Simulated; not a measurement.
How long does PBE0 take for Hf2Si2?

Hf2Si2 has 4 atoms, and is taken here with a charge of −1 and with spin multiplicity 2. A run at the PBE0-D4/def2-TZVPD level (172 basis functions) needed 14 s, on 4 threads of an Arm Neoverse V2, building on an earlier run.

Neighbour distances: Hf–Hf 2.81 Å, Hf–Si 2.52 Å, Si–Si 2.73 Å. Single points, computed with an electronic-structure code. Settings: def2-TZVPD (172 functions); unrestricted; no search from other starts; core potential; started from an earlier run. Each one ran with 4 threads of an Arm Neoverse V2.

Method     Energy (hartree)  Wall time
PBE-D4     −674.72288        6.5 s
r²SCAN-D4  −674.92772        58 s
PBE0-D4    −674.67382        14 s

No ratio to PBE-D4 is drawn for r²SCAN-D4 or PBE0-D4, because of a start from an earlier run. The highest filled level lies above zero in at least one run, where the extra charge is then held only by the finite basis. ⟨S²⟩ of the unrestricted determinant reaches 0.96, against 0.75 for a pure spin state.

The PBE0-D4 run was launched with:
    dft run in.yaml --threads 4 --pin off --events-out ev --progress --plain --max-ram 3916MiB

Times are wall-clock times, each measured once on a host shared with other jobs, which makes it rough. The program was a development build of December 2026, and later builds may differ in speed. The results hold for the settings shown, and need not be converged.
